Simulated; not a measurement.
# The cost of calculations on W2Si5

W2Si5 has 7 atoms, and is taken here as neutral and with spin multiplicity 1. A run at the CCSD(T)/def2-SVP level (154 basis functions) finished in 1.9 min, on 4 threads of an Arm Neoverse V2, building on an earlier run.

Neighbour distances: W–W 2.28 Å, W–Si 2.45 to 3.01 Å, Si–Si 2.45 to 2.59 Å. Single points, run with an electronic-structure code. Settings: no search from other starts; core potential; started from an earlier run. Hardware for each run: 4 threads of an Arm Neoverse V2.

| Method | Basis | Energy (hartree) | Correlation energy (hartree) | HOMO–LUMO gap (eV) | Dipole (D) | Wall time | Notes |
| --- | --- | --- | --- | --- | --- | --- | --- |
| PBE-D4 | def2-TZVP (265 functions) | −1581.09631 | – | 0.60 | 3.52 | 8.0 s | also forces |
| r²SCAN-D4 | def2-TZVP (265 functions) | −1581.62206 | – | 0.85 | – | 19 s |  |
| PBE0-D4 | def2-TZVP (265 functions) | −1581.06332 | – | 1.96 | – | 16 s |  |
| r²SCANh-D4 | def2-TZVP (265 functions) | −1581.55235 | – | 1.36 | – | 22 s |  |
| PBE-QIDH | def2-TZVP (265 functions) | −1580.41726 | – | – | – | 29 s | 25 frozen orbitals |
| CCSD(T) | def2-SVP (154 functions) | −1577.99890 | −1.32137 | – | – | 1.9 min | 25 frozen orbitals |

No ratio to PBE-D4/def2-TZVP is drawn for the higher levels, since the runs differ in settings. The T1 diagnostic reaches 0.048, so coupled cluster is less dependable here than usual.

The CCSD(T)/def2-SVP run was launched with `dft run in.yaml --threads 4 --pin off --events-out ev --progress --plain --max-ram 4787MiB`.

Each time is the wall time of a single run on a host shared with other jobs, which makes it rough. The program was a development build of December 2026, and later builds may differ in speed. Results belong to these settings; their convergence is not shown here.
